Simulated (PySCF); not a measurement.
C4H7N3O2Si at 2 levels of theory: results, times and hardware

C4H7N3O2Si (SMILES COC(=O)c1cnn([SiH3])n1) has 17 atoms, and is taken here as neutral and with spin multiplicity 1. An NMR calculation at the B3LYP/pcSseg-1 level (212 basis functions) took 47 s in PySCF, on 1 thread of an Intel Xeon Platinum 8259CL (Cascade Lake).

Neighbour distances include: Si–N 1.80 Å, C–O 1.21 to 1.42 Å, N–N 1.32 to 1.33 Å, C–N 1.32 to 1.33 Å. NMR calculations, computed with PySCF 2.14.0 (with in-house routines). Settings: pcSseg-1 (212 functions); density fitting. Hardware for each run: 1 thread of an Intel Xeon Platinum 8259CL (Cascade Lake).

Method  Mean C shielding (ppm)  Mean H shielding (ppm)  HOMO–LUMO gap (eV)  Wall time  Notes
B3LYP   50.7                    26.37                   6.45                47 s
PBE0    56.2                    26.07                   6.82                53 s       continuum solvent, chloroform; also field gradients

No cost ratio is given, since the runs differ in settings.

Each time is the wall time of a single run on a shared host, where other jobs can slow it. The results hold for the settings shown, and need not be converged.
